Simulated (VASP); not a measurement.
# Timings for GeCl3: PBE, r²SCAN and more

The system is a crystal of composition GeCl3. A run at the r²SCAN level (4 atoms, 10×10×10 k mesh) took 7.5 min in VASP, with 1 MPI rank on an AMD EPYC (Zen 5). Every run below took under ten minutes.

Cell: 4 atoms, space group Pm-3m, edges of 4.912 Å, angles of 90°, 29.63 Å³ per atom. Single points, computed with VASP 6.6.1. Settings: a 10×10×10 k mesh.

| Method | Basis | Gap (eV) | Pressure (GPa) | Wall time | Hardware | Notes |
| --- | --- | --- | --- | --- | --- | --- |
| PBE | PAW (Cl, Ge_d), 520 eV | none | −0.1 | 4.0 min | 1 MPI rank, virtual AMD Turin | no spin polarisation |
| revPBE | PAW (Cl, Ge_d), 500 eV | none | 1.0 | 2.9 min | 1 MPI rank, AMD EPYC (Zen 5) | spin-polarised; also populations |
| r²SCAN | PAW (Cl, Ge_d), 550 eV | none | −1.5 | 7.5 min | 1 MPI rank, AMD EPYC (Zen 5) | no spin polarisation |

No ratio to PBE is drawn for r²SCAN, since the runs differ in hardware and settings. The time of r²SCAN includes a first step with PBE, which took 1.8 min. A busy host probably lengthened the run of PBE.

Each step of the r²SCAN run was launched with `mpirun -np 1 vasp_std > vasp.out`.

Each time is the wall time of a single run on a shared host, where other jobs can slow it. Results belong to these settings; their convergence is not shown here.
